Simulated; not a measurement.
# Cd36S36O: results and run times by method

The system is a supercell of composition Cd36S36O. A run at the HSE06 level (73 atoms, 1×1×1 shifted k mesh) took 41 s, on one NVIDIA H100 GPU and 4 threads of an AMD EPYC 7R13 (Zen 3), building on an earlier run. Every run below took under a minute.

Cell: 73 atoms, edges of 12.492, 12.492 and 13.535 Å, angles of 90°, 90° and 120°, 25.06 Å³ per atom. Single points with forces, computed with an electronic-structure code. Settings: a 1×1×1 shifted k mesh; no spin polarisation. Each one ran with one NVIDIA H100 GPU and 4 threads of an AMD EPYC 7R13 (Zen 3).

| Method | Basis | Gap (eV) | Largest force (eV/Å) | Wall time | Notes |
| --- | --- | --- | --- | --- | --- |
| PBE | PAW (an earlier set), 420 eV | 1.98 | 0.025 | 4.7 s | started from an earlier run |
| r²SCAN | PAW (an earlier set), 500 eV | 2.38 | 0.196 | 8.7 s |  |
| HSE06 | PAW (an earlier set), 420 eV | 3.09 | 0.494 | 41 s | started from an earlier run; also populations and analysis of states |

No ratio to PBE is drawn for r²SCAN or HSE06, since the runs differ in settings. The gap is 1.11 eV wider with HSE06 than with PBE.

Times are wall-clock times, each measured once on a host shared with other jobs, which makes it rough. Other jobs may have used the GPU too. The times of the program are those of a development build of December 2026. Gaps lie between the cell's highest filled and lowest empty level on the k mesh. The results hold for the settings shown, and need not be converged.
